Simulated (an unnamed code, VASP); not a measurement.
# InBBi2 at 3 levels of theory: results, times and hardware

The system is a crystal of composition InBBi2. A run at the HSE06 level (4 atoms, 4×4×2 k mesh) finished in 53 min in VASP, with 1 MPI rank on an AMD EPYC (Zen 5).

Cell: 4 atoms, space group P-4m2, edges of 4.259, 4.259 and 6.417 Å, angles of 90°, 29.10 Å³ per atom. Single points with forces and stress, computed with VASP 6.6.1. Settings: no spin polarisation.

| Method | Basis | k mesh | Gap (eV) | Pressure (GPa) | Largest force (eV/Å) | Wall time | Hardware | Notes |
| --- | --- | --- | --- | --- | --- | --- | --- | --- |
| PBE | PAW (B, Bi_d, In_d), 520 eV | 6×6×4 | none | 1.4 | 0.252 | 68 s | 1 MPI rank, AMD EPYC 9R45 (Zen 5) |  |
| r²SCAN | PAW (B, Bi_d, In_d), 520 eV | 6×6×4 | none | 0.0 | 0.004 | 2.0 min | 1 MPI rank, Intel Xeon 6975P-C (Granite Rapids) | also fields on a grid |
| HSE06 | PAW (B, Bi_d, In_d), 420 eV | 4×4×2 | none | −0.4 | 0.091 | 53 min | 1 MPI rank, AMD EPYC (Zen 5) |  |

No ratio to PBE is drawn for r²SCAN or HSE06, since the runs differ in hardware and settings. The times of r²SCAN and HSE06 include a first step with PBE, which took 25 s and 20 s.

The cell is the same as above. Single points with forces and stress, run with the unnamed code. Settings: no spin polarisation.

| Method | Basis | k mesh | Gap (eV) | Pressure (GPa) | Largest force (eV/Å) | Hardware | Notes |
| --- | --- | --- | --- | --- | --- | --- | --- |
| PBE | PAW, 420 eV | 6×6×4 | none | 1.4 | 0.249 | 2 threads, Arm Neoverse V1 | also bands on a path and fields on a grid |
| r²SCAN | PAW, 500 eV | 6×6×4 | none | 0.0 | 0.002 | 2 threads, Arm Neoverse V1 | also bands on a path |
| HSE06 | PAW, 420 eV | 4×4×2 | none | −0.5 | 0.089 | 4 threads, Arm Neoverse V1 | also fields on a grid |

No ratio to PBE is drawn for r²SCAN or HSE06, since the runs differ in hardware or settings.

Starting cell: 4 atoms, space group P-4m2, edges of 4.262, 4.262 and 6.597 Å, angles of 90°, 29.95 Å³ per atom. Relaxation of cell and atoms, run with VASP 6.6.1. Settings: plane waves to 600 eV with PAW (B, Bi_d, In_d); a 6×6×4 k mesh; no spin polarisation. r²SCAN took 36 min with 1 MPI rank on an AMD EPYC (Zen 5). Result: relaxed volume 29.11 Å³/atom, no gap.

The time of r²SCAN includes a first step with PBE, which took 44 s.

Each step of the HSE06 (VASP) run was launched with `mpirun -np 1 vasp_std > vasp.out`.

Times are wall-clock times, each measured once on a shared host, where other jobs can slow it. The 4×4×2 mesh is coarse, and a denser one would cost more. The results hold for the settings shown, and need not be converged.
